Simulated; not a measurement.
C2H9FSi4 at 2 levels of theory: results, times and hardware

C2H9FSi4 (SMILES C=C[Si]1(F)[SiH2][SiH2][SiH2]1) has 16 atoms, and is taken here as neutral and with spin multiplicity 3, which need not be its ground state. A run at the PBE0/def2-SVPD level (231 basis functions) needed 75 s, on 2 threads of an Intel Xeon at 2.7 GHz. Every run below took under five minutes.

Neighbour distances include: Si–Si 2.38 Å, Si–F 1.64 Å, Si–C 1.87 Å, C–C 1.34 Å. Single point, run with an electronic-structure code. Settings: def2-SVPD (231 functions); unrestricted. PBE0 took 75 s on 2 threads of an Intel Xeon at 2.7 GHz. Result: energy −1338.16908 hartree.

Another geometry was used too. Neighbour distances include: Si–Si 2.36 Å, Si–F 1.64 Å, Si–C 1.88 Å, C–C 1.33 Å. Single point, computed with an electronic-structure code. Settings: def2-SVP (159 functions); unrestricted; no search from other starts. r²SCAN-D4 took 9.0 s on 2 threads of an Intel Xeon at 2.7 GHz. Result: energy −1338.63676 hartree.

The PBE0/def2-SVPD run was launched with:
    dft run input.yaml --threads 2 --pin off --max-ram 5220MiB --events-out events.jsonl --progress --plain --runs-dir runs

Each time is the wall time of a single run on a shared host, where other jobs can slow it. The times of the program are those of a development build of December 2026. Unless noted, its times include a search for a lower state from other starts. Results belong to these settings; their convergence is not shown here.
